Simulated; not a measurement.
BBiSb2 at 2 levels of theory: results, times and hardware

The system is a crystal of composition BBiSb2. A relaxation of cell and atoms at the r²SCAN+rVV10 level (4 atoms, 8×8×8 k mesh) needed 3.1 min, on 2 threads of an Arm Neoverse V2. Every run below took under five minutes.

Starting cell: 4 atoms, space group R3m, edges of 9.278 Å, angles of 22°, 24.47 Å³ per atom. Relaxation of cell and atoms, run with an electronic-structure code. Settings: plane waves to 500 eV with PAW; an 8×8×8 k mesh; no spin polarisation. r²SCAN+rVV10 took 3.1 min on 2 threads of an Arm Neoverse V2. Result: relaxed volume 25.96 Å³/atom, no gap.

Starting cell: 4 atoms, space group R3m, edges of 7.455 Å, angles of 33.6°, 28.18 Å³ per atom. Relaxation of cell and atoms, run with an electronic-structure code. Settings: plane waves to 420 eV with PAW; a 6×6×6 k mesh; no spin polarisation. PBEsol took 91 s on 2 threads of an Arm Neoverse V2. Result: relaxed volume 24.47 Å³/atom, no gap.

The r²SCAN+rVV10 run was launched with:
    dft run input.yaml --threads 2 --pin off --max-ram 2211MiB --backend cpu --events-out ev --progress --plain --runs-dir out

Times are wall-clock times, each measured once on a shared host, where other jobs can slow it. The times of the program are those of a development build of December 2026. The results hold for the settings shown, and need not be converged.
